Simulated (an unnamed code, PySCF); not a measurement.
# C5H11N: PBE and ωB97X

C5H11N (SMILES CCC(C)=NC) has 17 atoms, and is taken here as neutral and with spin multiplicity 1. A run at the ωB97X-D3(BJ)/ma-def2-SVP level (163 basis functions) finished in 12 s in PySCF, on 1 thread of an Intel Xeon Platinum 8375C (Ice Lake).

Neighbour distances: C–N 1.27 to 1.43 Å, C–C 1.50 to 1.53 Å, C–H 1.10 to 1.11 Å. Single point, run with PySCF 2.14.0 (with in-house routines). Settings: ma-def2-SVP (163 functions); density fitting. ωB97X-D3(BJ) took 12 s on 1 thread of an Intel Xeon Platinum 8375C (Ice Lake). Result: energy −251.84942 hartree, HOMO–LUMO gap 10.82 eV, dipole 2.11 D.

Neighbour distances at the start: C–N 1.28 to 1.48 Å, C–C 1.47 to 1.53 Å, C–H 1.01 to 1.19 Å. Geometry optimisation, run with the unnamed code. Settings: 6-31G* (112 functions); PBE. Result: energy −251.54174 hartree, dipole 1.87 D.

Times are wall-clock times, each measured once on a shared host, where other jobs can slow it. Results belong to these settings; their convergence is not shown here.
